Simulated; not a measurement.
# C2F2O at 2 levels of theory: results, times and hardware

C2F2O has 5 atoms, and is taken here with a charge of +1 and with spin multiplicity 2. A run at the r²SCAN-D4/def2-SVP level (70 basis functions) needed 5.4 s, on 1 thread of an Intel Xeon at 2.5 GHz (Skylake/Cascade Lake).

Neighbour distances: C–F 1.26 Å, C–O 1.23 Å. Single points, run with an electronic-structure code. Settings: unrestricted. Each run used 1 thread of an Intel Xeon at 2.5 GHz (Skylake/Cascade Lake).

| Method | Basis | Energy (hartree) | Wall time | Notes |
| --- | --- | --- | --- | --- |
| r²SCAN-D4 | def2-SVP (70 functions) | −350.10058 | 5.4 s | no search from other starts |
| HF | STO-3G (25 functions) | −344.25459 | 2.9 s |  |

No cost ratio is given, since the runs differ in settings. ⟨S²⟩ of the unrestricted determinant reaches 1.44, against 0.75 for a pure spin state.

The r²SCAN-D4/def2-SVP run was launched with `dft run input.yaml --threads 1 --pin off --max-ram 2610MiB --events-out events.jsonl --progress --plain --runs-dir runs`.

Each time is the wall time of a single run on a host shared with other jobs, which makes it rough. The program was a development build of December 2026, and later builds may differ in speed. Unless noted, its times include a search for a lower state from other starts. Results belong to these settings; their convergence is not shown here.
